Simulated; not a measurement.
# What PBE and r²SCAN cost for VO2

The system is a crystal of composition VO2. A run at the r²SCAN level (3 atoms, 14×14×6 k mesh) needed 19 s, on 2 threads of an Arm Neoverse V2.

Cell: 3 atoms, space group P-3m1, edges of 2.884, 2.884 and 5.489 Å, angles of 90°, 90° and 120°, 13.18 Å³ per atom. Single points with forces and stress, run with an electronic-structure code. Settings: a 14×14×6 k mesh. Hardware for each run: 2 threads of an Arm Neoverse V2.
- PBE (plane waves to 420 eV with PAW; no spin polarisation): 1.9 s; no gap, pressure −1.1 GPa, largest force 0.175 eV/Å
- PBEsol (plane waves to 420 eV with PAW; spin-polarised; started from an earlier run; also populations): 5.5 s; no gap, pressure −5.3 GPa, largest force 0.366 eV/Å, net moment 1.00 μB
- r²SCAN (plane waves to 500 eV with PAW; spin-polarised; also populations and fields on a grid): 19 s; no gap, pressure −3.8 GPa, largest force 0.451 eV/Å, net moment 1.00 μB

No ratio to PBE is drawn for r²SCAN, since the runs differ in settings.

The r²SCAN run was launched with `dft run input.yaml --threads 2 --pin off --max-ram 2662MiB --backend cpu --events-out ev --progress --plain --runs-dir out`.

Each time is the wall time of a single run on a host shared with other jobs, which makes it rough. The program was a development build of December 2026, and later builds may differ in speed. With spin, its times can include a search for a lower state. Results belong to these settings; their convergence is not shown here.
